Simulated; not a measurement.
# HTeSO at 6 levels of theory: results, times and hardware

HTeSO has 4 atoms, and is taken here with a charge of −1 and with spin multiplicity 1. A run at the CCSD(T)/def2-TZVPPD level (167 basis functions) needed 75 s, on 2 threads of an Arm Neoverse V1. Every run below took under five minutes.

Neighbour distances: Te–S 2.30 Å, Te–O 1.83 Å, Te–H 1.73 Å. Single points, computed with an electronic-structure code. Settings: def2-TZVPPD (167 functions); core potential. Each one ran with 2 threads of an Arm Neoverse V1.
- PBE-D4: 3.0 s; energy −741.88735 hartree
- r²SCAN-D4: 5.5 s; energy −742.17130 hartree
- B3LYP-D4: 4.5 s; energy −742.24016 hartree
- PBE0-D4: 4.3 s; energy −741.91904 hartree, HOMO–LUMO gap 4.47 eV
- ωB97M-V: 13 s; energy −742.04892 hartree
- CCSD(T) (10 frozen orbitals): 75 s; energy −740.94695 hartree, correlation energy −0.93142 hartree

With matching settings and hardware, r²SCAN-D4 took about 1.8 times as long as PBE-D4, ωB97M-V about 4.1 times and CCSD(T) about 25 times.

The CCSD(T) run was launched with `dft run in.yaml --threads 2 --pin off --events-out ev --progress --plain --max-ram 4352MiB`.

Times are wall-clock times, each measured once on a shared host, where other jobs can slow it. The program was a development build of December 2026, and later builds may differ in speed. Unless noted, its times include a search for a lower state from other starts. Results belong to these settings; their convergence is not shown here.
